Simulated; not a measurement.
# C10H12S2W: results and run times by method

C10H12S2W has 25 atoms, and is taken here with a charge of −1 and with spin multiplicity 2. A run at the PBE0-D4/def2-SVP level (268 basis functions) needed 41 s, on 4 threads of an Intel Xeon Platinum 8259CL (Cascade Lake). Every run below took under a minute.

Neighbour distances include: W–S 2.43 to 2.44 Å, W–C 2.27 to 2.45 Å, C–C 1.41 to 1.45 Å, S–H 1.38 Å. Single points, computed with an electronic-structure code. Settings: def2-SVP (268 functions); unrestricted; no search from other starts; core potential. Hardware for each run: 4 threads of an Intel Xeon Platinum 8259CL (Cascade Lake).

| Method | Energy (hartree) | Wall time | Notes |
| --- | --- | --- | --- |
| PBE-D4 | −1250.53285 | 18 s | started from an earlier run |
| r²SCAN-D4 | −1251.06633 | 34 s | started from an earlier run |
| PBE0-D4 | −1250.58916 | 41 s |  |

No ratio to PBE-D4 is drawn for r²SCAN-D4 or PBE0-D4, because of different settings or a start from an earlier run. The highest filled level lies above zero in at least one run, where the extra charge is then held only by the finite basis.

The PBE0-D4 run was launched with `dft run in.yaml --threads 4 --pin off --events-out ev --progress --plain --max-ram 6963MiB`.

Times are wall-clock times, each measured once on a host shared with other jobs, which makes it rough. The times of the program are those of a development build of December 2026. Results belong to these settings; their convergence is not shown here.
